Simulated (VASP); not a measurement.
# The cost of calculations on PmS

The system is a crystal of composition PmS. A run at the r²SCAN level (2 atoms, 10×10×10 k mesh) took 16 min in VASP, with 1 MPI rank on an Intel Xeon (Emerald Rapids).

Cell: 2 atoms, space group F-43m, edges of 4.576 Å, angles of 60°, 33.89 Å³ per atom. Single points with populations, computed with VASP 6.6.1. Settings: spin-polarised.

| Method | Basis | k mesh | Gap (eV) | Pressure (GPa) | Net moment (μB) | Wall time | Hardware |
| --- | --- | --- | --- | --- | --- | --- | --- |
| PBE | PAW (Pm, S), 600 eV | 6×6×6 | none | 0.3 | 5.00 | 78 s | 1 MPI rank, AMD EPYC (Zen 5) |
| r²SCAN | PAW (Pm, S), 800 eV | 10×10×10 | none | 0.0 | 5.00 | 16 min | 1 MPI rank, Intel Xeon (Emerald Rapids) |

No ratio is drawn from the two times, since the runs differ in hardware and settings. The time of r²SCAN includes a first step with PBE, which took 5.2 min.

Each step of the r²SCAN run was launched with `mpirun -np 1 vasp_std > vasp.out`.

Each time is the wall time of a single run on a host shared with other jobs, which makes it rough. Some runs may not have reached the lowest state. Results belong to these settings; their convergence is not shown here.
